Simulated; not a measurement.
# Timings for CH3BMgSi: HF and r²SCAN

CH3BMgSi has 7 atoms, and is taken here as neutral and with spin multiplicity 1. A run at the r²SCAN-D4/def2-SVP level (79 basis functions) needed 3.6 s, on 1 thread of an Intel Xeon at 2.5 GHz (Skylake/Cascade Lake). Every run below took under ten seconds.

Neighbour distances include: Mg–Si 2.60 Å, Si–C 1.83 Å, Mg–C 2.16 Å, Mg–B 2.71 Å. Single points, run with an electronic-structure code. Each one ran with 1 thread of an Intel Xeon at 2.5 GHz (Skylake/Cascade Lake).

| Method | Basis | Energy (hartree) | Wall time | Notes |
| --- | --- | --- | --- | --- |
| r²SCAN-D4 | def2-SVP (79 functions) | −553.91675 | 3.6 s | no search from other starts |
| HF | STO-3G (31 functions) | −546.08427 | 0.60 s |  |

No ratio is drawn from the two times, since the runs differ in settings.

The r²SCAN-D4/def2-SVP run was launched with `dft run input.yaml --threads 1 --pin off --max-ram 2610MiB --events-out events.jsonl --progress --plain --runs-dir runs`.

Each time is the wall time of a single run on a host shared with other jobs, which makes it rough. The program was a development build of December 2026, and later builds may differ in speed. Unless noted, its times include a search for a lower state from other starts. Results belong to these settings; their convergence is not shown here.
